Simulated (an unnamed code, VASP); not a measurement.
Timings for NbSi15O32: PBE, HSE06 and more

The system is a supercell of composition NbSi15O32 with a charge of +1 per cell. A run at the HSE06 level (48 atoms, 1×1×1 k mesh) finished in 12 s in the unnamed code, on 8 threads of an Intel Xeon 6975P-C (Granite Rapids), building on an earlier run.

Cell: 48 atoms, edges of 10.098 Å, angles of 119.6°, 119.6° and 90.7°, 15.27 Å³ per atom. Single points with forces, computed with the unnamed code. Settings: no spin polarisation.

Method  Basis                         k mesh         Gap (eV)  Largest force (eV/Å)  Wall time  Hardware                                            Notes
PBE     PAW (an earlier set), 420 eV  2×2×2 shifted  3.80      0.054                 7.8 s      8 threads, Intel Xeon 6975P-C (Granite Rapids)      started from an earlier run; also populations and analysis of states
r²SCAN  PAW (an earlier set), 500 eV  1×1×1          4.15      0.342                 3.0 s      8 threads, Intel Xeon 6975P-C (Granite Rapids)
HSE06   PAW (an earlier set), 420 eV  1×1×1          5.37      0.452                 12 s       8 threads, Intel Xeon 6975P-C (Granite Rapids)      started from an earlier run; also populations and analysis of states
HSE06   PAW (an earlier set), 420 eV  1×1×1          5.37      0.452                 26 s       1 × NVIDIA H100 + 2 threads, AMD EPYC 7R13 (Zen 3)  started from an earlier run; also populations and analysis of states

No ratio to PBE is drawn for r²SCAN, HSE06 (CPU) or HSE06 (GPU), since the runs differ in hardware or settings.

The cell is the same as above. Single points with forces and stress, computed with VASP 6.6.1. Settings: a 1×1×1 k mesh; no spin polarisation.

Method  Basis                       Largest force (eV/Å)  Hardware                                                 Notes
PBE     PAW (Nb_sv, O, Si), 520 eV  0.049                 1 MPI rank, Intel Xeon (Emerald Rapids)
r²SCAN  PAW (Nb_sv, O, Si), 580 eV  0.342                 1 MPI rank, Intel Xeon (Emerald Rapids)
HSE06   PAW (Nb_sv, O, Si), 520 eV  0.472                 1 MPI rank, Intel Xeon Platinum 8481C (Sapphire Rapids)  PRECFOCK = Fast

The HSE06 (unnamed code, CPU) run was launched with:
    dft run input.yaml --threads 8 --pin off --max-ram 19783MiB --backend cpu --events-out ev --progress --plain --runs-dir out

Times are wall-clock times, each measured once on a shared host, where other jobs can slow it. Other jobs may have used the GPU too. The unnamed code was a development build of December 2026, and later builds may differ in speed. Gaps lie between the cell's highest filled and lowest empty level on the k mesh. The 1×1×1 mesh is coarse, and a denser one would cost more. Results belong to these settings; their convergence is not shown here.
